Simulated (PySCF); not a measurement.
# C2DyN2S2 at 2 levels of theory: results, times and hardware

C2DyN2S2 has 7 atoms, and is taken here with a charge of +2 and with spin multiplicity 1. A run at the CAM-B3LYP level (122 basis functions) took 8.1 s in PySCF, on 2 threads of an Intel Xeon 6975P-C (Granite Rapids), building on an earlier run. Every run below took under ten seconds.

Neighbour distances: Dy–N 1.94 Å, Dy–C 3.19 Å, C–S 1.53 Å, C–N 1.25 Å. Single points with forces, computed with PySCF 2.14.0. Settings: Dy lcecp-2-SVP with ECP54, N def2-SVP, C def2-SVP, S def2-SVP (122 functions); density fitting; 8 f electrons in the core, outside the multiplicity; started from an earlier run. Each run used 2 threads of an Intel Xeon 6975P-C (Granite Rapids).

| Method | Energy (hartree) | HOMO–LUMO gap (eV) | Wall time |
| --- | --- | --- | --- |
| M06-L | −1025.12184 | 2.59 | 9.2 s |
| CAM-B3LYP | −1024.98200 | 5.46 | 8.1 s |

No cost ratio is given, because of a start from an earlier run.

The CAM-B3LYP run was launched with `OMP_NUM_THREADS=2 python run.py`.

Each time is the wall time of a single run on a host shared with other jobs, which makes it rough. The results hold for the settings shown, and need not be converged.
